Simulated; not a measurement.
# What PBE and CCSDTQ cost for GaAlPH

GaAlPH has 4 atoms, and is taken here as neutral and with spin multiplicity 1. A run at the CCSDTQ/cc-pVDZ level (68 basis functions) took 38 s, on one NVIDIA H100 GPU and 2 threads of an AMD EPYC 7R13 (Zen 3). Every run below took under five minutes.

Neighbour distances: Ga–P 2.07 Å, Ga–Al 2.35 Å, Al–H 1.58 Å. Single points, computed with an electronic-structure code. Settings: cc-pVDZ (68 functions).

| Method | Energy (hartree) | Correlation energy (hartree) | Wall time | Hardware | Notes |
| --- | --- | --- | --- | --- | --- |
| BLYP | −2509.20839 | – | 12 s | 1 thread, AMD EPYC 7R13 (Zen 3) | unrestricted |
| PBE | −2508.54852 | – | 15 s | 1 thread, AMD EPYC 7R13 (Zen 3) | unrestricted |
| r²SCAN | −2509.06229 | – | 46 s | 1 thread, AMD EPYC 7R13 (Zen 3) | unrestricted |
| HF | −2506.38937 | – | 15 s | 1 thread, AMD EPYC 7R13 (Zen 3) | unrestricted |
| B3LYP | −2509.21269 | – | 9.5 s | 1 thread, AMD EPYC 7R13 (Zen 3) | unrestricted |
| PBE0 | −2508.62817 | – | 20 s | 1 thread, AMD EPYC 7R13 (Zen 3) | unrestricted |
| ωB97M-V | −2508.97045 | – | 64 s | 1 thread, AMD EPYC 7R13 (Zen 3) | unrestricted |
| B2PLYP | −2508.44877 | – | 36 s | 1 thread, AMD EPYC 7R13 (Zen 3) | 24 frozen orbitals; unrestricted |
| RPA@PBE | −2506.74776 | −0.44351 | 19 s | 1 thread, AMD EPYC 7R13 (Zen 3) | 24 frozen orbitals; unrestricted |
| CCSD(T) | −2506.64228 | −0.29913 | 11 s | 1 thread, AMD EPYC 7R13 (Zen 3) | 24 frozen orbitals |
| CCSDT(Q) | −2506.64833 | −0.30518 | 25 s | 1 thread, AMD EPYC 7R13 (Zen 3) | 24 frozen orbitals |
| CCSDTQ | −2506.64658 | −0.30342 | 38 s | 1 × NVIDIA H100 + 2 threads, AMD EPYC 7R13 (Zen 3) | 24 frozen orbitals |

On like hardware and at like settings, CCSDT(Q) took about 2.4 times as long as CCSD(T). No ratio to CCSD(T) is drawn for CCSDTQ, since the runs differ in hardware. ⟨S²⟩ of the unrestricted determinant reaches 1.56, against 0.00 for a pure spin state. CCSDTQ lies 4.30 millihartree below CCSD(T). The T1 diagnostic reaches 0.057, so coupled cluster is less dependable here than usual.

The CCSDTQ run was launched with `dft run in.yaml --threads 2 --pin off --events-out ev --progress --plain --max-ram 24576MiB --backend cuda --devices 0, --max-vram 18GiB`.

Each time is the wall time of a single run on a host shared with other jobs, which makes it rough. Other jobs may have used the GPU too. The program was a development build of December 2026, and later builds may differ in speed. Unless noted, its times include a search for a lower state from other starts. The results hold for the settings shown, and need not be converged.
